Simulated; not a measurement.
# The cost of calculations on C2H2FGa

C2H2FGa has 6 atoms, and is taken here as neutral and with spin multiplicity 1. A run at the CCSD(T)/def2-TZVPP level (169 basis functions) needed 2.4 min, on 2 threads of an AMD EPYC 7571. Every run below took under five minutes.

Neighbour distances: Ga–F 1.81 Å, C–C 1.20 Å, C–H 1.07 Å. No bond of normal length joins GaF and C2H2, which come within 2.44 Å. Single points, computed with an electronic-structure code. Each run used 2 threads of an AMD EPYC 7571.

| Method | Basis | Energy (hartree) | Correlation energy (hartree) | HOMO–LUMO gap (eV) | Dipole (D) | Wall time | Notes |
| --- | --- | --- | --- | --- | --- | --- | --- |
| LDA | def2-TZVPP (169 functions) | −2097.76767 | – | 4.49 | – | 2.2 s |  |
| BLYP-D4 | def2-TZVPP (169 functions) | −2102.22062 | – | 4.45 | – | 5.0 s |  |
| B97M-V | def2-TZVPP (169 functions) | −2101.75402 | – | 4.63 | – | 20 s |  |
| r²SCAN-D4 | def2-TZVPP (169 functions) | −2102.05626 | – | 4.86 | 2.13 | 11 s | also forces |
| BHLYP-D4 | def2-TZVPP (169 functions) | −2102.05839 | – | 7.87 | – | 8.0 s |  |
| HSE06-D4 | def2-TZVPP (169 functions) | −2101.70318 | – | 5.45 | – | 7.5 s |  |
| PBE0-D4 | def2-TZVPP (169 functions) | −2101.71247 | – | 6.22 | – | 7.5 s |  |
| B2PLYP | def2-TZVPP (169 functions) | −2101.68161 | – | – | – | 13 s | 12 frozen orbitals |
| MP2 | def2-QZVPP (320 functions) | −2100.75078 | −1.05870 | – | – | 41 s | 12 frozen orbitals |
| RPA@PBE | def2-TZVPP (169 functions) | −2100.76887 | −1.18282 | – | – | 14 s | 12 frozen orbitals |
| CCSD(T) | def2-TZVPP (169 functions) | −2100.45070 | −0.80698 | – | – | 2.4 min | 12 frozen orbitals |

At the same numerical settings on the same kind of machine, B2PLYP/def2-TZVPP took about 5.9 times as long as LDA/def2-TZVPP, RPA@PBE/def2-TZVPP about 6.1 times and CCSD(T)/def2-TZVPP about 66 times. No ratio to LDA/def2-TZVPP is drawn for r²SCAN-D4/def2-TZVPP or MP2/def2-QZVPP, since the runs differ in settings.

The CCSD(T)/def2-TZVPP run was launched with `dft run in.yaml --threads 2 --pin off --events-out ev --progress --plain --max-ram 4352MiB`.

Each time is the wall time of a single run on a host shared with other jobs, which makes it rough. The times of the program are those of a development build of December 2026. Unless noted, its times include a search for a lower state from other starts. Results belong to these settings; their convergence is not shown here.
